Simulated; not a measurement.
# What PBE and r²SCAN cost for LaCu2

The system is a crystal of composition LaCu2. A run at the r²SCAN level (6 atoms, 8×8×4 k mesh) took 65 s, on 1 thread of an Arm Neoverse V2.

Cell: 6 atoms, space group Cmcm, edges of 3.973, 3.973 and 8.247 Å, angles of 90°, 90° and 93.1°, 21.66 Å³ per atom. Single points with forces and stress, computed with an electronic-structure code. Settings: an 8×8×4 k mesh; no spin polarisation. Each one ran with 1 thread of an Arm Neoverse V2.

| Method | Basis | Gap (eV) | Pressure (GPa) | Largest force (eV/Å) | Wall time | Notes |
| --- | --- | --- | --- | --- | --- | --- |
| PBE | PAW, 420 eV | none | 0.0 | 0.001 | 2.3 min | also bands on a path, DOS, Bader charges, populations and fields on a grid |
| r²SCAN | PAW, 500 eV | none | −1.5 | 0.119 | 65 s |  |

No cost ratio is given, since the runs differ in settings.

The r²SCAN run was launched with `dft run input.yaml --threads 1 --pin off --max-ram 2560MiB --backend cpu --events-out ev --progress --plain --runs-dir out`.

Times are wall-clock times, each measured once on a shared host, where other jobs can slow it. The program was a development build of December 2026, and later builds may differ in speed. The results hold for the settings shown, and need not be converged.
